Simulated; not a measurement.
# What BLYP and HSE06 cost for CH5ClFNSi

CH5ClFNSi (SMILES CCl.N[Si]F) has 10 atoms, and is taken here as neutral and with spin multiplicity 1. A run at the HSE06-D3(BJ)-ATM/def2-TZVP level (197 basis functions) took 15 s, on 1 thread of an Intel Xeon at 2.5 GHz (Skylake/Cascade Lake). Every run below took under a minute.

Neighbour distances include: C–Cl 1.78 Å, Si–F 1.65 Å, Si–N 1.70 Å, N–H 1.00 to 1.01 Å. No bond of normal length joins CH3Cl and SiNH2F, which come within 2.55 Å. Single points, run with an electronic-structure code. Settings: def2-TZVP (197 functions). Each run used 1 thread of an Intel Xeon at 2.5 GHz (Skylake/Cascade Lake).
- BLYP: 9.6 s; energy −945.52720 hartree
- revPBE: 9.3 s; energy −945.36455 hartree
- HF: 7.8 s; energy −943.27223 hartree
- HSE06-D3(BJ)-ATM: 15 s; energy −945.06998 hartree
- LC-ωPBE: 12 s; energy −945.23981 hartree
- ωB97M-V: 36 s; energy −945.46506 hartree

At the same numerical settings on the same kind of machine, ωB97M-V took about 3.7 times as long as BLYP.

The HSE06-D3(BJ)-ATM run was launched with `dft run run.yaml --threads 1 --pin off --max-ram 2610MiB --events-out events.jsonl --progress --plain --runs-dir runs`.

Times are wall-clock times, each measured once on a shared host, where other jobs can slow it. The program was a development build of December 2026, and later builds may differ in speed. Unless noted, its times include a search for a lower state from other starts. The results hold for the settings shown, and need not be converged.
